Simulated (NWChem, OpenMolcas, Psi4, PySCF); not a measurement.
# The cost of calculations on C2H7NSi

C2H7NSi (SMILES C=N[SiH2]C) has 11 atoms, and is taken here as neutral and with spin multiplicity 1.

Neighbour distances include: Si–N 1.75 Å, Si–C 1.86 Å, C–N 1.26 Å, Si–H 1.49 to 1.50 Å. Single points, computed with OpenMolcas 26.06. Settings: 6-31G* (74 functions). Each one ran with 1 thread of an Intel Xeon Platinum 8375C (Ice Lake).

| Method | Energy (hartree) | Correlation energy (hartree) | HOMO–LUMO gap (eV) | Dipole (D) | Wall time | Notes |
| --- | --- | --- | --- | --- | --- | --- |
| PBE | −424.30008 | – | 3.85 | 1.10 | 36 s | also forces |
| revPBE | −424.53364 | – | 3.89 | 1.09 | 36 s | also forces |
| TPSS | −424.68986 | – | 4.16 | 1.13 | 48 s | also forces |
| r²SCAN | −424.52364 | – | 4.34 | 1.16 | 44 s | also forces |
| HF | −423.17151 | – | 14.32 | 1.48 | 6.3 s | also forces |
| B3LYP | −424.66307 | – | 5.98 | 1.16 | 34 s | also forces |
| M06-2X | −424.54446 | – | 8.89 | 1.21 | 42 s | also forces |
| PBE0 | −424.34986 | – | 6.44 | 1.20 | 33 s | also forces |
| B2PLYP | −424.34264 | – | – | – | 20 s | 8 frozen orbitals |
| MP2 | −423.66101 | −0.48950 | – | – | 4.8 s | 8 frozen orbitals |
| CCSD(T) | −423.72464 | −0.55313 | – | – | 26 s | 8 frozen orbitals |

At the same numerical settings on the same kind of machine, r²SCAN took about 1.2 times as long as PBE, and PBE0 about as long. No ratio to PBE is drawn for B2PLYP, MP2 or CCSD(T), since the runs differ in settings. MP2 gives 88 % of the correlation energy of CCSD(T).

Another geometry was used too. Neighbour distances include: Si–N 1.76 Å, Si–C 1.87 Å, C–N 1.26 Å, Si–H 1.49 to 1.51 Å. NMR calculations, run with PySCF 2.14.0 (with in-house routines). Settings: pcSseg-2 (249 functions); density fitting. Hardware for each run: 1 thread of an Arm Neoverse N1.

| Method | Mean C shielding (ppm) | Mean H shielding (ppm) | HOMO–LUMO gap (eV) |
| --- | --- | --- | --- |
| PBE | 92.6 | 27.02 | 3.66 |
| B3LYP | 92.7 | 27.37 | 5.70 |

Neighbour distances include: Si–N 1.75 Å, Si–C 1.86 Å, C–N 1.26 Å, Si–H 1.49 to 1.50 Å. Single points, computed with Psi4 1.11.

| Method | Basis | Energy (hartree) | Correlation energy (hartree) | HOMO–LUMO gap (eV) | Dipole (D) | Hardware | Notes |
| --- | --- | --- | --- | --- | --- | --- | --- |
| ωB97X-D | def2-SVP (95 functions) | −424.42370 | – | 10.12 | 1.19 | 1 thread, AMD EPYC 7R43 (Zen 3) | density fitting |
| DSD-PBEP86 | 6-31G* (74 functions) | −424.02160 | – | – | – | 1 thread, AMD EPYC 9R45 (Zen 5) | 8 frozen orbitals; density fitting for correlation |
| MP3 | 6-31G* (74 functions) | −423.69609 | −0.52458 | – | – | 1 thread, AMD EPYC 9R45 (Zen 5) | 8 frozen orbitals |

No ratio to ωB97X-D/def2-SVP is drawn for DSD-PBEP86/6-31G* or MP3/6-31G*, since the runs differ in hardware and settings.

The geometry is the same as just above. Single points, computed with NWChem 7.3.0. Settings: 6-31G* (74 functions). Each one ran with 1 thread of an AMD EPYC 7R43 (Zen 3).

| Method | Energy (hartree) | Correlation energy (hartree) | HOMO–LUMO gap (eV) | Dipole (D) | Notes |
| --- | --- | --- | --- | --- | --- |
| SVWN5 | −422.24977 | – | – | – | also forces |
| HF | −423.17151 | – | 14.32 | 1.48 | also forces |
| B3LYP | −424.66307 | – | 5.98 | 1.16 | also forces |
| MP2 | −423.66101 | −0.48950 | – | – | 8 frozen orbitals; also forces |
| CCSD(T) | −423.72464 | −0.55313 | – | – | 8 frozen orbitals |

No ratio to SVWN5 is drawn for B3LYP, MP2 or CCSD(T), because of different settings or possibly different loads on the hosts. MP2 gives 88 % of the correlation energy of CCSD(T).

The CCSD(T)/6-31G* (NWChem) run was launched with `nwchem c2h7nsi.nw > c2h7nsi.out`.

Times are wall-clock times, each measured once on a shared host, where other jobs can slow it. The results hold for the settings shown, and need not be converged.
